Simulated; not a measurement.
# What HF and r²SCAN cost for CH3OSn

CH3OSn (SMILES O[CH]=[SnH]) has 6 atoms, and is taken here as neutral and with spin multiplicity 2. A run at the r²SCAN-D4/def2-SVP level (69 basis functions) took 3.3 s, on 1 thread of an Arm Neoverse V1. Every run below took under ten seconds.

Neighbour distances include: Sn–C 2.18 Å, C–O 1.34 Å, Sn–H 1.82 Å, O–H 0.97 Å. Single points, computed with an electronic-structure code. Settings: unrestricted. Each one ran with 1 thread of an Arm Neoverse V1.
- r²SCAN-D4 (def2-SVP, 69 functions; no search from other starts; core potential): 3.3 s; energy −329.28322 hartree
- HF (STO-3G, 40 functions): 2.2 s; energy −6076.17431 hartree

No cost ratio is given, since the runs differ in settings.

The r²SCAN-D4/def2-SVP run was launched with `dft run input.yaml --threads 1 --pin off --max-ram 2610MiB --events-out events.jsonl --progress --plain --runs-dir runs`.

Each time is the wall time of a single run on a shared host, where other jobs can slow it. The program was a development build of December 2026, and later builds may differ in speed. Unless noted, its times include a search for a lower state from other starts. Results belong to these settings; their convergence is not shown here.
